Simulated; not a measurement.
# The cost of calculations on Rb5H4

Rb5H4 has 9 atoms, and is taken here with a charge of +1 and with spin multiplicity 3, which need not be its ground state. A run at the PBE0-D4/def2-TZVP level (189 basis functions) needed 25 s, on 4 threads of an AMD EPYC 7B13 (Zen 3).

Neighbour distances: Rb–Rb 4.07 to 5.26 Å, Rb–H 2.68 to 2.89 Å. Single points, computed with an electronic-structure code. Settings: def2-TZVP (189 functions); unrestricted; no search from other starts; core potential. Each run used 4 threads of an AMD EPYC 7B13 (Zen 3).

| Method | Energy (hartree) | Wall time | Notes |
| --- | --- | --- | --- |
| PBE-D4 | −122.61358 | 15 s | started from an earlier run |
| r²SCAN-D4 | −122.68972 | 42 s | started from an earlier run |
| PBE0-D4 | −122.60040 | 25 s |  |

No ratio to PBE-D4 is drawn for r²SCAN-D4 or PBE0-D4, because of different settings or a start from an earlier run.

The PBE0-D4 run was launched with `dft run in.yaml --threads 4 --pin off --events-out ev --progress --plain --max-ram 3916MiB`.

Each time is the wall time of a single run on a shared host, where other jobs can slow it. The program was a development build of December 2026, and later builds may differ in speed. The results hold for the settings shown, and need not be converged.
